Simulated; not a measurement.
# The cost of calculations on MoH2SO2Cl2

MoH2SO2Cl2 (SMILES [OH][Mo]([OH])(=[S])([Cl])[Cl]) has 8 atoms, and is taken here as neutral and with spin multiplicity 1. A run at the CCSD(T)/def2-TZVPP level (272 basis functions) finished in 9.7 min, on 4 threads of an Arm Neoverse V2. Every run below took under ten minutes.

Neighbour distances: Mo–Cl 2.26 to 2.40 Å, Mo–S 2.08 Å, Mo–O 1.85 Å, O–H 0.96 Å. Single points, run with an electronic-structure code. Settings: core potential. Each run used 4 threads of an Arm Neoverse V2.

| Method | Basis | Energy (hartree) | Correlation energy (hartree) | HOMO–LUMO gap (eV) | Dipole (D) | Wall time | Notes |
| --- | --- | --- | --- | --- | --- | --- | --- |
| BLYP-D4 | def2-TZVPP (272 functions) | −1538.76927 | – | 2.52 | – | 3.4 s |  |
| revPBE-D4 | def2-TZVPP (272 functions) | −1538.58408 | – | 2.58 | – | 3.7 s |  |
| B97M-V | def2-TZVPP (272 functions) | −1538.39870 | – | 2.93 | – | 14 s |  |
| r²SCAN-D4 | def2-TZVPP (272 functions) | −1538.67237 | – | 2.85 | 1.06 | 9.0 s | also forces |
| CAM-B3LYP-D4 | def2-TZVPP (272 functions) | −1538.70263 | – | 6.97 | – | 7.0 s |  |
| HSE06-D4 | def2-TZVPP (272 functions) | −1538.12806 | – | 3.81 | – | 6.5 s |  |
| PBE0-D4 | def2-TZVPP (272 functions) | −1538.15746 | – | 4.58 | – | 6.0 s |  |
| B2PLYP | def2-TZVPP (272 functions) | −1538.21350 | – | – | – | 12 s | 17 frozen orbitals |
| MP2 | def2-QZVPP (465 functions) | −1537.02728 | −1.82076 | – | – | 33 s | 17 frozen orbitals |
| RPA@PBE | def2-TZVPP (272 functions) | −1537.50205 | −2.45175 | – | – | 10 s | 17 frozen orbitals |
| CCSD(T) | def2-TZVPP (272 functions) | −1536.88654 | −1.72980 | – | – | 9.7 min | 17 frozen orbitals |

With matching settings and hardware, B2PLYP/def2-TZVPP took about 3.4 times as long as BLYP-D4/def2-TZVPP, RPA@PBE/def2-TZVPP about 2.9 times and CCSD(T)/def2-TZVPP about 170 times. No ratio to BLYP-D4/def2-TZVPP is drawn for r²SCAN-D4/def2-TZVPP or MP2/def2-QZVPP, since the runs differ in settings.

The CCSD(T)/def2-TZVPP run was launched with `dft run in.yaml --threads 4 --pin off --events-out ev --progress --plain --max-ram 11315MiB`.

Times are wall-clock times, each measured once on a shared host, where other jobs can slow it. The times of the program are those of a development build of December 2026. Unless noted, its times include a search for a lower state from other starts. Results belong to these settings; their convergence is not shown here.
